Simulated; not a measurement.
# What PBE and r²SCAN cost for SrCu4As2

The system is a crystal of composition SrCu4As2. A relaxation of cell and atoms at the r²SCAN level (7 atoms, 7×7×7 k mesh) needed 2.8 min, on 2 threads of an Intel Xeon Platinum 8488C (Sapphire Rapids). Every run below took under five minutes.

Starting cell: 7 atoms, space group R-3m, edges of 8.185 Å, angles of 29.8°, 17.08 Å³ per atom. Relaxations of cell and atoms, computed with an electronic-structure code. Settings: a 7×7×7 k mesh; no spin polarisation. Each run used 2 threads of an Intel Xeon Platinum 8488C (Sapphire Rapids).
- PBE (plane waves to 420 eV with PAW (an earlier set)): 70 s; relaxed volume 17.26 Å³/atom, no gap
- PBEsol (plane waves to 420 eV with PAW (an earlier set)): 68 s; relaxed volume 16.35 Å³/atom, no gap
- r²SCAN (plane waves to 500 eV with PAW (an earlier set)): 2.8 min; relaxed volume 16.82 Å³/atom, no gap

No ratio to PBE is drawn for r²SCAN, since the runs differ in settings.

The r²SCAN run was launched with `dft run input.yaml --threads 2 --pin off --max-ram 5632MiB --backend cpu --events-out ev --progress --plain --runs-dir out`.

Times are wall-clock times, each measured once on a host shared with other jobs, which makes it rough. The times of the program are those of a development build of December 2026. Results belong to these settings; their convergence is not shown here.
